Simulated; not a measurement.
# AlSi2HF3: results and run times by method

AlSi2HF3 has 7 atoms, and is taken here with a charge of +1 and with spin multiplicity 1. A run at the r²SCAN-D4/def2-SVP level (101 basis functions) took 1.3 s, on 2 threads of an Intel Xeon 6975P-C (Granite Rapids). Every run below took under ten seconds.

Neighbour distances: Al–Si 2.46 Å, Si–F 1.60 Å, Al–F 1.66 to 1.68 Å, Si–H 1.50 Å. Single points, run with an electronic-structure code. Each run used 2 threads of an Intel Xeon 6975P-C (Granite Rapids).
- r²SCAN-D4 (def2-SVP, 101 functions; no search from other starts): 1.3 s; energy −1120.62405 hartree, HOMO–LUMO gap 1.22 eV
- HF (STO-3G, 43 functions): 0.18 s; energy −1104.68420 hartree

No ratio is drawn from the two times, since the runs differ in settings.

The r²SCAN-D4/def2-SVP run was launched with `dft run input.yaml --threads 2 --pin off --max-ram 4350MiB --events-out events.jsonl --progress --plain --runs-dir runs`.

Each time is the wall time of a single run on a shared host, where other jobs can slow it. The program was a development build of December 2026, and later builds may differ in speed. Unless noted, its times include a search for a lower state from other starts. The results hold for the settings shown, and need not be converged.
